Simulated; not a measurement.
# BSiAsH4 at 2 levels of theory: results, times and hardware

BSiAsH4 (SMILES [BH3-][AsH+]=[Si]) has 7 atoms, and is taken here as neutral and with spin multiplicity 1. A run at the r²SCAN-D4/def2-SVP level (84 basis functions) finished in 4.8 s, on 1 thread of an AMD EPYC (Zen 3).

Neighbour distances: Si–As 2.25 Å, B–As 2.23 Å, As–H 1.52 Å, B–H 1.19 to 1.20 Å. Single points, computed with an electronic-structure code. Hardware for each run: 1 thread of an AMD EPYC (Zen 3).
- r²SCAN-D4 (def2-SVP, 84 functions; no search from other starts): 4.8 s; energy −2552.08559 hartree, HOMO–LUMO gap 1.92 eV
- HF (STO-3G, 36 functions): 0.67 s; energy −2521.48686 hartree

No ratio is drawn from the two times, since the runs differ in settings.

The r²SCAN-D4/def2-SVP run was launched with `dft run input.yaml --threads 1 --pin off --max-ram 2610MiB --events-out events.jsonl --progress --plain --runs-dir runs`.

Times are wall-clock times, each measured once on a shared host, where other jobs can slow it. The times of the program are those of a development build of December 2026. Unless noted, its times include a search for a lower state from other starts. Results belong to these settings; their convergence is not shown here.
